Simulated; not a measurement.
# SiH3SeO at 6 levels of theory: results, times and hardware

SiH3SeO has 6 atoms, and is taken here with a charge of +1 and with spin multiplicity 1. A run at the CCSD(T)/def2-TZVPP level (163 basis functions) took 39 s, on 2 threads of an Arm Neoverse V2. Every run below took under a minute.

Neighbour distances include: Si–Se 2.47 Å, Se–O 1.76 Å, Se–H 1.49 Å, Si–H 1.52 Å. Single points, computed with an electronic-structure code. Settings: def2-TZVPP (163 functions). Each run used 2 threads of an Arm Neoverse V2.
- PBE-D4: 1.8 s; energy −2767.18290 hartree
- r²SCAN-D4: 3.6 s; energy −2767.68239 hartree
- B3LYP-D4: 2.7 s; energy −2767.82778 hartree
- PBE0-D4: 2.5 s; energy −2767.27743 hartree, HOMO–LUMO gap 4.34 eV
- ωB97M-V: 8.5 s; energy −2767.58271 hartree
- CCSD(T) (15 frozen orbitals): 39 s; energy −2765.75346 hartree, correlation energy −0.66108 hartree

With matching settings and hardware, r²SCAN-D4 took about 2.0 times as long as PBE-D4, ωB97M-V about 4.7 times and CCSD(T) about 21 times.

The CCSD(T) run was launched with `dft run in.yaml --threads 2 --pin off --events-out ev --progress --plain --max-ram 4352MiB`.

Each time is the wall time of a single run on a host shared with other jobs, which makes it rough. The times of the program are those of a development build of December 2026. Unless noted, its times include a search for a lower state from other starts. The results hold for the settings shown, and need not be converged.
